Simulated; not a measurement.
# The cost of calculations on Mg4

Mg4 has 4 atoms, and is taken here with a charge of +1 and with spin multiplicity 2. A run at the CCSD(T)/def2-TZVPP level (128 basis functions) needed 2.5 min, on 4 threads of an Arm Neoverse N1, building on an earlier run. Every run below took under five minutes.

Neighbour distances: Mg–Mg 3.03 Å. Single points, computed with an electronic-structure code. Settings: unrestricted. Each one ran with 4 threads of an Arm Neoverse N1.
- PBE (def2-TZVP, 128 functions; no search from other starts; started from an earlier run): 7.0 s; energy −799.59202 hartree
- r²SCAN (def2-TZVP, 128 functions; no search from other starts; started from an earlier run): 46 s; energy −799.96376 hartree
- PBE0 (def2-TZVP, 128 functions): 35 s; energy −799.65953 hartree
- CCSD(T) (def2-TZVPP, 128 functions; 4 frozen orbitals; no search from other starts; started from an earlier run): 2.5 min; energy −799.02635 hartree, correlation energy −0.81397 hartree

No ratio to PBE/def2-TZVP is drawn for r²SCAN/def2-TZVP, PBE0/def2-TZVP or CCSD(T)/def2-TZVPP, because of different settings or a start from an earlier run. ⟨S²⟩ of the unrestricted determinant reaches 1.18, against 0.75 for a pure spin state.

The CCSD(T)/def2-TZVPP run was launched with `dft run in.yaml --threads 4 --pin off --events-out ev --progress --plain --max-ram 3916MiB`.

Each time is the wall time of a single run on a host shared with other jobs, which makes it rough. The times of the program are those of a development build of December 2026. Unless noted, its times include a search for a lower state from other starts. The results hold for the settings shown, and need not be converged.
